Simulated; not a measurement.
Timings for C4H10Br2F2Ga2: revPBE and ωB97X-V

C4H10Br2F2Ga2 has 20 atoms, and is taken here with a charge of +1 and with spin multiplicity 2. A run at the ωB97X-V/def2-TZVPP level (518 basis functions) finished in 18 s, on one NVIDIA H100 GPU and 11 threads of an AMD EPYC 7R13 (Zen 3). Every run below took under a minute.

Neighbour distances include: Ga–Br 2.49 to 2.51 Å, Ga–F 1.75 to 1.76 Å, Ga–C 1.95 to 1.96 Å, C–C 1.52 Å. Single point with forces, run with an electronic-structure code. Settings: def2-TZVPP (518 functions); unrestricted. ωB97X-V took 18 s on one NVIDIA H100 GPU and 11 threads of an AMD EPYC 7R13 (Zen 3). Result: energy −9355.21173 hartree.

Another geometry was used too. Neighbour distances include: Ga–Br 2.29 to 2.31 Å, Ga–F 1.61 to 1.62 Å, Ga–C 1.80 Å, C–C 1.40 Å. The geometry need not be a minimum. Single point with forces, computed with an electronic-structure code. Settings: cc-pVDZ (242 functions); restricted open-shell. revPBE-D3(BJ) took 17 s on 11 threads of an AMD EPYC 7R13 (Zen 3). Result: energy −9354.95038 hartree.

The ωB97X-V/def2-TZVPP run was launched with:
    dft run in.yaml --threads 11 --pin off --events-out ev --progress --plain --max-ram 174080MiB --backend cuda --devices 0, --max-vram 75GiB

Each time is the wall time of a single run on a host shared with other jobs, which makes it rough. The times of the program are those of a development build of December 2026. Unless noted, its times include a search for a lower state from other starts. The results hold for the settings shown, and need not be converged.
